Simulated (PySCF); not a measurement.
# The cost of calculations on C7H7ClO

C7H7ClO (SMILES ClCC1=CC2C=CC1O2) has 16 atoms, and is taken here as neutral and with spin multiplicity 1. An NMR calculation at the PBE0/pcSseg-1 level (195 basis functions) needed 30 s in PySCF, on 1 thread of an Arm Neoverse V1. Every run below took under a minute.

Neighbour distances: C–Cl 1.80 Å, C–O 1.42 Å, C–C 1.32 to 1.54 Å, C–H 1.07 to 1.09 Å. NMR calculations, run with PySCF 2.14.0 (with in-house routines). Settings: density fitting.
- LDA (pcSseg-1, 195 functions; also field gradients and a triplet excitation): 58 s on 1 thread of an Arm Neoverse N1; mean C shielding 57.9 ppm, mean H shielding 25.27 ppm, HOMO–LUMO gap 3.33 eV
- KT3 (pcSseg-0, 99 functions; continuum solvent, dimethylsulfoxide): 36 s on 1 thread of an Arm Neoverse N1; mean C shielding 74.7 ppm, mean H shielding 27.39 ppm, HOMO–LUMO gap 3.70 eV
- PBE0 (pcSseg-1, 195 functions; also field gradients): 30 s on 1 thread of an Arm Neoverse V1; mean C shielding 66.0 ppm, mean H shielding 25.82 ppm, HOMO–LUMO gap 5.61 eV

No ratio to LDA/pcSseg-1 is drawn for PBE0/pcSseg-1, since the runs differ in hardware and settings.

Each time is the wall time of a single run on a shared host, where other jobs can slow it. Results belong to these settings; their convergence is not shown here.
